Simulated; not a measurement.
ScAu4 at 8 levels of theory: results, times and hardware

ScAu4 has 5 atoms, and is taken here with a charge of +1 and with spin multiplicity 1. A run at the CCSD(T)/def2-SVP level (159 basis functions) finished in 94 s, on 4 threads of an Intel Xeon 6975P-C (Granite Rapids), building on an earlier run. Every run below took under five minutes.

Neighbour distances: Au–Au 2.64 to 2.88 Å, Sc–Au 2.56 to 2.69 Å. Single points, computed with an electronic-structure code. Settings: no search from other starts; core potential; started from an earlier run. Hardware for each run: 4 threads of an Intel Xeon 6975P-C (Granite Rapids).

Method     Basis                      Energy (hartree)  Correlation energy (hartree)  HOMO–LUMO gap (eV)  Wall time  Notes
PBE-D4     def2-TZVP (205 functions)  −1303.55008       –                             1.22                3.7 s      also forces
revPBE-D4  def2-TZVP (205 functions)  −1303.85003       –                             1.22                3.0 s
r²SCAN-D4  def2-TZVP (205 functions)  −1303.78888       –                             1.39                5.0 s
BHLYP-D4   def2-TZVP (205 functions)  −1302.99829       –                             4.05                6.5 s
PBE0-D4    def2-TZVP (205 functions)  −1303.36402       –                             2.62                5.5 s
PBE-QIDH   def2-TZVP (205 functions)  −1302.48392       –                             –                   10 s       5 frozen orbitals
MP2        def2-TZVP (205 functions)  −1300.87584       −2.05307                      –                   6.5 s      5 frozen orbitals
CCSD(T)    def2-SVP (159 functions)   −1300.35823       −1.66169                      –                   94 s       5 frozen orbitals

No ratio to PBE-D4/def2-TZVP is drawn for the higher levels, since the runs differ in settings.

The CCSD(T)/def2-SVP run was launched with:
    dft run in.yaml --threads 4 --pin off --events-out ev --progress --plain --max-ram 4787MiB

Times are wall-clock times, each measured once on a shared host, where other jobs can slow it. The times of the program are those of a development build of December 2026. Results belong to these settings; their convergence is not shown here.
